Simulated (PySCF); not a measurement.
# BSi2H7O3 at 5 levels of theory: results, times and hardware

BSi2H7O3 (SMILES O[SiH2][SiH2]B(O)O) has 13 atoms, and is taken here as neutral and with spin multiplicity 1. An NMR calculation at the B3LYP/pcSseg-1 level (151 basis functions) needed 15 s in PySCF, on 1 thread of an Arm Neoverse V1.

Neighbour distances include: Si–Si 2.36 Å, Si–O 1.67 Å, B–Si 2.04 Å, B–O 1.36 to 1.37 Å. NMR calculations, computed with PySCF 2.14.0 (with in-house routines). Settings: pcSseg-1 (151 functions); density fitting. Each run used 1 thread of an Arm Neoverse V1.
- B97-D: 21 s; mean H shielding 27.27 ppm, HOMO–LUMO gap 5.15 eV
- PBE: 21 s; mean H shielding 26.93 ppm, HOMO–LUMO gap 5.01 eV
- B3LYP: 15 s; mean H shielding 27.24 ppm, HOMO–LUMO gap 6.73 eV
- LC-ωPBE: 26 s; mean H shielding 27.17 ppm, HOMO–LUMO gap 11.91 eV
- PBE0: 14 s; mean H shielding 27.06 ppm, HOMO–LUMO gap 7.12 eV

At the same numerical settings on the same kind of machine, PBE0 took about 0.68 times as long as PBE. A ratio under one can come from fewer iterations or a quieter host. No ratio to PBE is drawn for B3LYP or LC-ωPBE, because of possibly different loads on the hosts.

Each time is the wall time of a single run on a shared host, where other jobs can slow it. Results belong to these settings; their convergence is not shown here.
